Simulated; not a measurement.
# Timings for MnRu: PBE and r²SCAN

The system is a crystal of composition MnRu. A run at the r²SCAN level (4 atoms, 10×14×8 k mesh) needed 2.0 min, on 1 thread of an Intel Xeon at 2.5 GHz (Skylake/Cascade Lake). Every run below took under five minutes.

Cell: 4 atoms, space group Pmma, edges of 4.121, 2.645 and 4.518 Å, angles of 90°, 12.31 Å³ per atom. Single points with forces and stress, computed with an electronic-structure code. Settings: a 10×14×8 k mesh; no spin polarisation. Each one ran with 1 thread of an Intel Xeon at 2.5 GHz (Skylake/Cascade Lake).

| Method | Basis | Gap (eV) | Pressure (GPa) | Largest force (eV/Å) | Wall time | Notes |
| --- | --- | --- | --- | --- | --- | --- |
| PBE | PAW, 420 eV | none | 0.0 | 0.004 | 3.1 min | also bands on a path, DOS, Bader charges, populations and fields on a grid |
| r²SCAN | PAW, 500 eV | none | −7.1 | 0.104 | 2.0 min |  |

No ratio is drawn from the two times, since the runs differ in settings.

The r²SCAN run was launched with `dft run input.yaml --threads 1 --pin off --max-ram 2560MiB --backend cpu --events-out ev --progress --plain --runs-dir out`.

Each time is the wall time of a single run on a shared host, where other jobs can slow it. The times of the program are those of a development build of December 2026. Results belong to these settings; their convergence is not shown here.
